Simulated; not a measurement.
Timings for MnAl: PBE and r²SCAN

The system is a crystal of composition MnAl. A relaxation of cell and atoms at the r²SCAN level (2 atoms, 20×20×16 k mesh) finished in 5.3 min, on 1 thread of an Arm Neoverse V1.

Starting cell: 2 atoms, space group P4/mmm, edges of 2.714, 2.714 and 3.642 Å, angles of 90°, 13.41 Å³ per atom. Relaxations of cell and atoms, run with an electronic-structure code. Further output: populations. Settings: a 20×20×16 k mesh; spin-polarised.

Method      Basis        Relaxed volume (Å³/atom)  Gap (eV)  Net moment (μB)  Wall time  Hardware
PBE-D3(BJ)  PAW, 420 eV  12.77                     none      2.27             2.4 min    1 thread, Intel Xeon Platinum 8488C (Sapphire Rapids)
r²SCAN      PAW, 500 eV  13.44                     none      2.70             5.3 min    1 thread, Arm Neoverse V1

No ratio is drawn from the two times, since the runs differ in hardware and settings.

The r²SCAN run was launched with:
    dft run input.yaml --threads 1 --pin off --max-ram 2560MiB --backend cpu --events-out ev --progress --plain --runs-dir out

Times are wall-clock times, each measured once on a host shared with other jobs, which makes it rough. The times of the program are those of a development build of December 2026. With spin, its times can include a search for a lower state. Some runs may not have reached the lowest state. The results hold for the settings shown, and need not be converged.
